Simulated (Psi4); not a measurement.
# InNH3O at 4 levels of theory: results, times and hardware

InNH3O has 6 atoms, and is taken here with a charge of +1 and with spin multiplicity 1. A run at the MP2/def2-SVPD level (99 basis functions) took 4.8 s in Psi4, on 1 thread of an Intel Xeon 6975P-C (Granite Rapids). Every run below took under a minute.

Neighbour distances: In–O 2.01 Å, In–N 2.07 Å, O–H 0.96 Å, N–H 1.01 to 1.02 Å. Single points, run with Psi4 1.11. Settings: def2-SVPD (99 functions); core potential. Hardware for each run: 1 thread of an Intel Xeon 6975P-C (Granite Rapids).

| Method | Energy (hartree) | Correlation energy (hartree) | HOMO–LUMO gap (eV) | Wall time | Notes |
| --- | --- | --- | --- | --- | --- |
| BLYP | −321.46085 | – | 1.30 | 17 s | also forces |
| SVWN5 | −320.21092 | – | 1.25 | 12 s | also forces |
| HF | −319.87512 | – | 9.04 | 6.0 s | also forces |
| MP2 | −320.35412 | −0.47900 | – | 4.8 s | 6 frozen orbitals |

No ratio to BLYP is drawn for MP2, since the runs differ in settings.

The MP2 run was launched with `psi4 --qcschema job.json -n 1 --memory 1600MB`.

Each time is the wall time of a single run on a shared host, where other jobs can slow it. The results hold for the settings shown, and need not be converged.
